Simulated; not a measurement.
PdSbTe at 3 levels of theory: results, times and hardware

The system is a crystal of composition PdSbTe. A relaxation of cell and atoms at the r²SCAN level (12 atoms, 5×5×5 k mesh) took 49 s, on 4 threads of an AMD EPYC 9R45 (Zen 5).

Starting cell: 12 atoms, space group P2_13, edges of 6.536 Å, angles of 90°, 23.27 Å³ per atom. Relaxations of cell and atoms, run with an electronic-structure code. Settings: a 5×5×5 k mesh; no spin polarisation. Hardware for each run: 4 threads of an AMD EPYC 9R45 (Zen 5).

Method  Basis                         Relaxed volume (Å³/atom)  Gap (eV)  Wall time
LDA     PAW (an earlier set), 420 eV  22.70                     none      25 s
PBE     PAW (an earlier set), 420 eV  24.43                     none      26 s
r²SCAN  PAW (an earlier set), 500 eV  24.11                     none      49 s

No ratio to PBE is drawn for r²SCAN, since the runs differ in settings.

The r²SCAN run was launched with:
    dft run input.yaml --threads 4 --pin off --max-ram 10240MiB --backend cpu --events-out ev --progress --plain --runs-dir out

Each time is the wall time of a single run on a host shared with other jobs, which makes it rough. The times of the program are those of a development build of December 2026. Results belong to these settings; their convergence is not shown here.
